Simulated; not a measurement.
# CoSi11N15 at 3 levels of theory: results, times and hardware

The system is a supercell of composition CoSi11N15. A run at the r²SCAN level (27 atoms, 1×1×1 shifted k mesh) needed 9.6 s, on 8 threads of an Arm Neoverse V1. Every run below took under ten seconds.

Cell: 27 atoms, edges of 7.663, 7.663 and 5.852 Å, angles of 90°, 90° and 120°, 11.02 Å³ per atom. Single points with forces, computed with an electronic-structure code. Settings: a 1×1×1 shifted k mesh; spin-polarised; total moment held. Each one ran with 8 threads of an Arm Neoverse V1.
- LDA (plane waves to 420 eV with PAW (an earlier set)): 3.9 s; no gap, largest force 0.477 eV/Å, net moment 2.00 μB
- PBE (plane waves to 550 eV with PAW (an earlier set)): 6.1 s; gap 0.10 eV, largest force 0.023 eV/Å, net moment 2.00 μB
- r²SCAN (plane waves to 500 eV with PAW (an earlier set)): 9.6 s; gap 0.29 eV, largest force 0.486 eV/Å, net moment 2.00 μB

No ratio to PBE is drawn for r²SCAN, since the runs differ in settings.

The r²SCAN run was launched with `dft run input.yaml --threads 8 --pin off --max-ram 18841MiB --backend cpu --events-out ev --progress --plain --runs-dir out`.

Times are wall-clock times, each measured once on a host shared with other jobs, which makes it rough. The program was a development build of December 2026, and later builds may differ in speed. With spin, its times can include a search for a lower state. Gaps lie between the cell's highest filled and lowest empty level on the k mesh. The 1×1×1 mesh is coarse, and a denser one would cost more. Some runs may not have reached the lowest state. The results hold for the settings shown, and need not be converged.
